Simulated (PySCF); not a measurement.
# How long does PBE0 take for C4H3ClF4?

C4H3ClF4 (SMILES FC(F)(F)C1(F)CC1Cl) has 12 atoms, and is taken here as neutral and with spin multiplicity 1. An NMR calculation at the PBE0/pcSseg-1 level (175 basis functions) finished in 30 s in PySCF, on 1 thread of an Intel Xeon.

Neighbour distances: C–Cl 1.74 Å, C–F 1.33 to 1.34 Å, C–C 1.49 to 1.51 Å, C–H 1.09 Å. NMR calculations, computed with PySCF 2.14.0 (with in-house routines). Settings: pcSseg-1 (175 functions); density fitting. Hardware for each run: 1 thread of an Intel Xeon.

| Method | Mean C shielding (ppm) | Mean H shielding (ppm) | HOMO–LUMO gap (eV) | Wall time | Notes |
| --- | --- | --- | --- | --- | --- |
| LDA | 109.7 | 28.87 | 6.01 | 30 s |  |
| PBE0 | 119.1 | 29.06 | 8.68 | 30 s | continuum solvent, chloroform; also field gradients |

No ratio is drawn from the two times, since the runs differ in settings.

Times are wall-clock times, each measured once on a shared host, where other jobs can slow it. The results hold for the settings shown, and need not be converged.
